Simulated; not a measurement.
# The cost of calculations on AlPH5O2F

AlPH5O2F has 10 atoms, and is taken here as neutral and with spin multiplicity 1. A geometry optimisation at the PBE0/def2-SVP level (103 basis functions) needed 30 s, on 2 threads of an Arm Neoverse V1. Every run below took under a minute.

Neighbour distances at the start: Al–F 1.68 Å, Al–O 1.69 Å, P–H 1.43 Å, O–H 0.96 Å. No bond of normal length joins AlH2O2F and PH3, which come within 2.13 Å. Geometry optimisation, computed with an electronic-structure code. Settings: def2-SVP (103 functions). PBE0 took 30 s on 2 threads of an Arm Neoverse V1. Result: energy −836.36156 hartree, dipole 1.33 D.

Neighbour distances at the start: Al–F 1.67 Å, Al–O 1.72 to 1.76 Å, P–H 1.43 to 1.44 Å, O–H 0.97 to 0.98 Å. No bond of normal length joins AlH2O2F and PH3, which come within 2.22 Å. Geometry optimisation, run with an electronic-structure code. Settings: 6-31G* (93 functions). revPBE-D4 took 19 s on 2 threads of an Arm Neoverse V2. Result: energy −837.00256 hartree, dipole 1.70 D.

The PBE0/def2-SVP run was launched with `dft run input.yaml --threads 2 --pin off --max-ram 3072MiB --backend cpu --events-out ev --progress --plain --runs-dir out`.

Times are wall-clock times, each measured once on a host shared with other jobs, which makes it rough. The program was a development build of December 2026, and later builds may differ in speed. Unless noted, its times include a search for a lower state from other starts. Results belong to these settings; their convergence is not shown here.
